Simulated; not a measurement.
The cost of calculations on C5H4N2O2

C5H4N2O2 (SMILES O=Cc1c[nH]nc1C=O) has 13 atoms, and is taken here as neutral and with spin multiplicity 1. A run at the CCSD(T)/def2-SVP level (146 basis functions) took 3.1 min, on 2 threads of an AMD EPYC (Zen 3).

Neighbour distances include: C–O 1.21 Å, N–N 1.33 Å, C–N 1.33 to 1.36 Å, C–C 1.39 to 1.48 Å. Single points, run with an electronic-structure code. Hardware for each run: 2 threads of an AMD EPYC (Zen 3).

Method   Basis                       Energy (hartree)  Correlation energy (hartree)  Wall time  Notes
MP2      def2-TZVPP (335 functions)  −452.05556        −1.62966                      50 s       9 frozen orbitals
CCSD(T)  def2-SVP (146 functions)    −451.31438        −1.40820                      3.1 min    9 frozen orbitals

No cost ratio is given, since the runs differ in settings.

Another geometry was used too. Neighbour distances include: C–O 1.20 to 1.21 Å, N–N 1.32 Å, C–N 1.33 to 1.34 Å, C–C 1.39 to 1.46 Å. Single point, computed with an electronic-structure code. Settings: def2-SVP (146 functions); no search from other starts. r²SCAN-D4 took 4.8 s on 2 threads of an AMD EPYC (Zen 3). Result: energy −452.27913 hartree, HOMO–LUMO gap 3.04 eV.

The CCSD(T)/def2-SVP run was launched with:
    dft run input.yaml --threads 2 --pin off --max-ram 5220MiB --events-out events.jsonl --progress --plain --runs-dir runs

Each time is the wall time of a single run on a host shared with other jobs, which makes it rough. The program was a development build of December 2026, and later builds may differ in speed. Unless noted, its times include a search for a lower state from other starts. Results belong to these settings; their convergence is not shown here.
